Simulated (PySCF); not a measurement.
# The cost of calculations on C4H12N2

C4H12N2 (SMILES CCCCNN) has 18 atoms, and is taken here as neutral and with spin multiplicity 1. An NMR calculation at the PBE0/pcSseg-1 level (162 basis functions) took 19 s in PySCF, on 1 thread of an Intel Xeon 6975P-C (Granite Rapids). Every run below took under a minute.

Neighbour distances include: N–N 1.42 Å, C–N 1.45 Å, C–C 1.52 to 1.54 Å, N–H 1.01 to 1.02 Å. NMR calculations with field gradients, run with PySCF 2.14.0 (with in-house routines). Settings: density fitting. Each one ran with 1 thread of an Intel Xeon 6975P-C (Granite Rapids).
- B97-D (def2-SVPD, 216 functions): 35 s; mean C shielding 158.0 ppm, mean H shielding 29.90 ppm, HOMO–LUMO gap 5.02 eV
- PBE0 (pcSseg-1, 162 functions; also fields on a grid): 19 s; mean C shielding 154.3 ppm, mean H shielding 29.81 ppm, HOMO–LUMO gap 7.51 eV
- mPW1PW91 (pcSseg-1, 162 functions): 19 s; mean C shielding 153.5 ppm, mean H shielding 29.87 ppm, HOMO–LUMO gap 7.57 eV

No ratio to B97-D/def2-SVPD is drawn for PBE0/pcSseg-1 or mPW1PW91/pcSseg-1, since the runs differ in settings.

Each time is the wall time of a single run on a shared host, where other jobs can slow it. The results hold for the settings shown, and need not be converged.
